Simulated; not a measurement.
C2H2AlGa at 2 levels of theory: results, times and hardware

C2H2AlGa (SMILES [C-]1=[CH][AlH][Ga+]1) has 6 atoms, and is taken here as neutral and with spin multiplicity 1. A run at the r²SCAN-D4/def2-SVP level (88 basis functions) needed 1.8 s, on 2 threads of an Arm Neoverse V1. Every run below took under ten seconds.

Neighbour distances include: Ga–Al 2.73 Å, Ga–C 2.16 Å, Al–C 2.34 Å, C–C 1.25 Å. Single points, run with an electronic-structure code. Each one ran with 2 threads of an Arm Neoverse V1.

Method     Basis                    Energy (hartree)  Wall time  Notes
r²SCAN-D4  def2-SVP (88 functions)  −2244.09895       1.8 s      no search from other starts
HF         STO-3G (39 functions)    −2215.63346       0.99 s

No ratio is drawn from the two times, since the runs differ in settings.

The r²SCAN-D4/def2-SVP run was launched with:
    dft run input.yaml --threads 2 --pin off --max-ram 4350MiB --events-out events.jsonl --progress --plain --runs-dir runs

Times are wall-clock times, each measured once on a shared host, where other jobs can slow it. The program was a development build of December 2026, and later builds may differ in speed. Unless noted, its times include a search for a lower state from other starts. Results belong to these settings; their convergence is not shown here.
